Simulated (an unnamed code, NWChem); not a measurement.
# B3H9 at 3 levels of theory: results, times and hardware

B3H9 has 12 atoms, and is taken here as neutral and with spin multiplicity 1. A run at the B3LYP/6-31G* level (63 basis functions) needed 23 s in NWChem, on 1 thread of an AMD EPYC 9R14 (Zen 4).

Neighbour distances: B–H 1.17 to 1.29 Å. Single points with forces, computed with NWChem 7.3.0. Each one ran with 1 thread of an AMD EPYC 9R14 (Zen 4).
- HF (3-21G, 45 functions): 2.0 s; energy −78.71300 hartree, HOMO–LUMO gap 17.29 eV
- B3LYP (6-31G*, 63 functions; Cartesian functions): 23 s; energy −79.89813 hartree, HOMO–LUMO gap 9.17 eV

No ratio is drawn from the two times, since the runs differ in settings.

The starting geometry is the same as above. Geometry optimisation, computed with the unnamed code. Settings: def2-TZVP (147 functions); no search from other starts; PBE-D4 on 4 threads of an Arm Neoverse V1. Result: energy −79.78104 hartree, HOMO–LUMO gap 7.42 eV, dipole 1.20 D.

The B3LYP/6-31G* run was launched with `nwchem m1.nw > m1.out`.

Times are wall-clock times, each measured once on a host shared with other jobs, which makes it rough. The unnamed code was a development build of December 2026. The results hold for the settings shown, and need not be converged.
